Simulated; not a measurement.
# CH4AlGeIn at 2 levels of theory: results, times and hardware

CH4AlGeIn has 8 atoms, and is taken here as neutral and with spin multiplicity 1. A run at the r²SCAN-D4/def2-SVP level (110 basis functions) finished in 2.9 s, on 2 threads of an Arm Neoverse V1.

Neighbour distances include: In–Al 2.87 Å, In–C 2.67 Å, Ge–C 1.79 Å, Al–C 2.06 Å. Single points, computed with an electronic-structure code. Hardware for each run: 2 threads of an Arm Neoverse V1.
- r²SCAN-D4 (def2-SVP, 110 functions; no search from other starts; core potential): 2.9 s; energy −2549.68481 hartree
- HF (STO-3G, 63 functions): 0.93 s; energy −8013.22595 hartree

No ratio is drawn from the two times, since the runs differ in settings.

The r²SCAN-D4/def2-SVP run was launched with `dft run input.yaml --threads 2 --pin off --max-ram 4350MiB --events-out events.jsonl --progress --plain --runs-dir runs`.

Each time is the wall time of a single run on a host shared with other jobs, which makes it rough. The program was a development build of December 2026, and later builds may differ in speed. Unless noted, its times include a search for a lower state from other starts. Results belong to these settings; their convergence is not shown here.
